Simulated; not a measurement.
# Timings for C2H10O5Si2Ti: PBE, PBE0 and more

C2H10O5Si2Ti has 20 atoms, and is taken here with a charge of −1 and with spin multiplicity 2. A run at the PBE0-D4/def2-TZVP level (396 basis functions) took 24 s, on one NVIDIA H100 GPU and 2 threads of an AMD EPYC 7R13 (Zen 3). Every run below took under a minute.

Neighbour distances include: Ti–Si 3.22 Å, Ti–O 1.77 to 1.83 Å, Si–O 1.68 Å, C–O 1.39 to 1.40 Å. Single points, run with an electronic-structure code. Settings: def2-TZVP (396 functions); unrestricted; no search from other starts. Each one ran with one NVIDIA H100 GPU and 2 threads of an AMD EPYC 7R13 (Zen 3).

| Method | Energy (hartree) | Wall time | Notes |
| --- | --- | --- | --- |
| PBE-D4 | −1886.41323 | 9.5 s | started from an earlier run |
| B97M-V | −1886.94651 | 18 s | started from an earlier run |
| PBE0-D4 | −1886.48589 | 24 s |  |

No ratio to PBE-D4 is drawn for B97M-V or PBE0-D4, because of different settings or a start from an earlier run. The highest filled level lies above zero in at least one run, where the extra charge is then held only by the finite basis.

The PBE0-D4 run was launched with `dft run in.yaml --threads 2 --pin off --events-out ev --progress --plain --max-ram 22528MiB --backend cuda --devices 0, --max-vram 18GiB`.

Each time is the wall time of a single run on a shared host, where other jobs can slow it. Other jobs may have used the GPU too. The program was a development build of December 2026, and later builds may differ in speed. Results belong to these settings; their convergence is not shown here.
